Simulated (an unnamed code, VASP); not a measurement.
# Timings for MgPNH16O10: PBE, r²SCAN and more

The system is a periodic cell of composition MgPNH16O10. A relaxation of cell and atoms at the r²SCAN level (58 atoms, 4×4×2 k mesh) finished in 2.5 min in the unnamed code, on 8 threads of an Intel Xeon 6975P-C (Granite Rapids).

Starting cell: 58 atoms, space group Pmn2_1, edges of 6.962, 6.068 and 11.234 Å, angles of 90°, 8.18 Å³ per atom. Relaxations of cell and atoms, computed with the unnamed code. Settings: a 4×4×2 k mesh; no spin polarisation. Each run used 8 threads of an Intel Xeon 6975P-C (Granite Rapids).
- PBE (plane waves to 420 eV with PAW): 2.0 min; relaxed volume 8.42 Å³/atom, gap 4.81 eV
- PBEsol (plane waves to 420 eV with PAW): 2.1 min; relaxed volume 8.08 Å³/atom, gap 5.07 eV
- r²SCAN (plane waves to 500 eV with PAW): 2.5 min; relaxed volume 8.12 Å³/atom, gap 5.42 eV

No ratio to PBE is drawn for r²SCAN, since the runs differ in settings.

Another cell: 58 atoms, space group Pmn2_1, edges of 7.056, 6.094 and 11.287 Å, angles of 90°, 8.37 Å³ per atom. Single point with forces, stress and field gradients, run with VASP 6.6.1. Settings: plane waves to 580 eV with PAW (H, Mg, N, O, P); a 3×4×2 k mesh; no spin polarisation. r²SCAN result: gap 5.30 eV, pressure −4.1 GPa, largest force 0.709 eV/Å.

The forces show that the atoms are well away from equilibrium.

The r²SCAN (unnamed code) run was launched with `dft run input.yaml --threads 8 --pin off --max-ram 22528MiB --backend cpu --events-out ev --progress --plain --runs-dir out`.

Each time is the wall time of a single run on a host shared with other jobs, which makes it rough. The times of the unnamed code are those of a development build of December 2026. Gaps are read on the k mesh, which can miss the band edges. The results hold for the settings shown, and need not be converged.
